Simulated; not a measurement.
The cost of calculations on B7Ge

B7Ge has 8 atoms, and is taken here with a charge of −1 and with spin multiplicity 1. A run at the B3LYP-D4/def2-TZVPD level (313 basis functions) took 18 s, on 4 threads of an Arm Neoverse V2, building on an earlier run.

Neighbour distances: B–Ge 1.97 to 2.38 Å, B–B 1.56 to 1.84 Å. Single points, run with an electronic-structure code. Settings: def2-TZVPD (313 functions); no search from other starts. Hardware for each run: 4 threads of an Arm Neoverse V2.

Method    Energy (hartree)  HOMO–LUMO gap (eV)  Wall time  Notes
PBE-D4    −2250.32201       0.66                5.5 s      started from an earlier run
B3LYP-D4  −2250.94350       1.72                18 s       started from an earlier run
PBE0-D4   −2250.38609       2.03                8.0 s

No ratio to PBE-D4 is drawn for B3LYP-D4 or PBE0-D4, because of different settings or a start from an earlier run.

The B3LYP-D4 run was launched with:
    dft run in.yaml --threads 4 --pin off --events-out ev --progress --plain --max-ram 4787MiB

Times are wall-clock times, each measured once on a shared host, where other jobs can slow it. The times of the program are those of a development build of December 2026. Results belong to these settings; their convergence is not shown here.
